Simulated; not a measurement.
# What HF and r²SCAN cost for AlBSiH5F

AlBSiH5F (SMILES [BH3-][SiH+][AlH][F]) has 9 atoms, and is taken here as neutral and with spin multiplicity 1. A run at the r²SCAN-D4/def2-SVP level (89 basis functions) took 1.3 s, on 1 thread of an Intel Xeon 6975P-C (Granite Rapids).

Neighbour distances include: Al–Si 2.45 Å, Al–F 1.65 Å, B–Si 1.98 Å, Si–H 1.51 Å. Single points, computed with an electronic-structure code. Each one ran with 1 thread of an Intel Xeon 6975P-C (Granite Rapids).

| Method | Basis | Energy (hartree) | HOMO–LUMO gap (eV) | Wall time | Notes |
| --- | --- | --- | --- | --- | --- |
| r²SCAN-D4 | def2-SVP (89 functions) | −659.21682 | 1.98 | 1.3 s | no search from other starts |
| HF | STO-3G (33 functions) | −649.89611 | – | 0.12 s |  |

No ratio is drawn from the two times, since the runs differ in settings.

The r²SCAN-D4/def2-SVP run was launched with `dft run input.yaml --threads 1 --pin off --max-ram 2610MiB --events-out events.jsonl --progress --plain --runs-dir runs`.

Each time is the wall time of a single run on a host shared with other jobs, which makes it rough. The program was a development build of December 2026, and later builds may differ in speed. Unless noted, its times include a search for a lower state from other starts. Results belong to these settings; their convergence is not shown here.
